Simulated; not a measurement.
# Timings for CH4GeOS: r²SCAN50 and ωB97X-V

CH4GeOS (SMILES O=[C](S)[GeH3]) has 8 atoms, and is taken here as neutral and with spin multiplicity 3, which need not be its ground state. A run at the ωB97X-V/aug-pcseg-2 level (293 basis functions) took 98 s, on 4 threads of an Arm Neoverse V2. Every run below took under five minutes.

Neighbour distances include: Ge–C 2.01 Å, C–S 1.79 Å, C–O 1.20 Å, Ge–H 1.53 to 1.54 Å. Single point, run with an electronic-structure code. Settings: cc-pVDZ (93 functions); unrestricted. r²SCAN50-D4 took 4.1 s on 4 threads of an Arm Neoverse V2. Result: energy −2590.59378 hartree.

Another geometry was used too. Neighbour distances: C–S 2.24 Å, C–O 1.50 Å, S–H 1.68 Å. No bond of normal length joins its 5 pieces, which come within 1.91 Å. The geometry need not be a minimum. Single point with forces, run with an electronic-structure code. Settings: aug-pcseg-2 (293 functions); unrestricted; density fitting. ωB97X-V took 98 s on 4 threads of an Arm Neoverse V2. Result: energy −2590.36142 hartree, dipole 1.56 D.

The ωB97X-V/aug-pcseg-2 run was launched with `dft run in.yaml --threads 4 --pin off --events-out ev --progress --plain --max-ram 10444MiB`.

Each time is the wall time of a single run on a shared host, where other jobs can slow it. The program was a development build of December 2026, and later builds may differ in speed. Unless noted, its times include a search for a lower state from other starts. The results hold for the settings shown, and need not be converged.
